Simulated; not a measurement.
# The cost of calculations on GaGeSiHCl

GaGeSiHCl has 5 atoms, and is taken here with a charge of +1 and with spin multiplicity 3, which need not be its ground state. A run at the r²SCAN-D4/def2-SVP level (105 basis functions) took 3.9 s, on 1 thread of an Intel Xeon 6975P-C (Granite Rapids). Every run below took under a minute.

Neighbour distances: Ge–Cl 2.09 Å, Ge–Si 2.61 Å, Ga–Si 2.75 Å. No bond of normal length joins GaGeSiCl and H, which come within 1.90 Å. Single points, computed with an electronic-structure code. Settings: unrestricted. Each run used 1 thread of an Intel Xeon 6975P-C (Granite Rapids).

| Method | Basis | Energy (hartree) | Wall time | Notes |
| --- | --- | --- | --- | --- |
| r²SCAN-D4 | def2-SVP (105 functions) | −4751.04117 | 3.9 s | no search from other starts |
| HF | STO-3G (55 functions) | −4693.24625 | 28 s |  |

No ratio is drawn from the two times, since the runs differ in settings. ⟨S²⟩ of the unrestricted determinant reaches 2.53, against 2.00 for a pure spin state.

The r²SCAN-D4/def2-SVP run was launched with `dft run input.yaml --threads 1 --pin off --max-ram 2610MiB --events-out events.jsonl --progress --plain --runs-dir runs`.

Times are wall-clock times, each measured once on a shared host, where other jobs can slow it. The program was a development build of December 2026, and later builds may differ in speed. Unless noted, its times include a search for a lower state from other starts. Results belong to these settings; their convergence is not shown here.
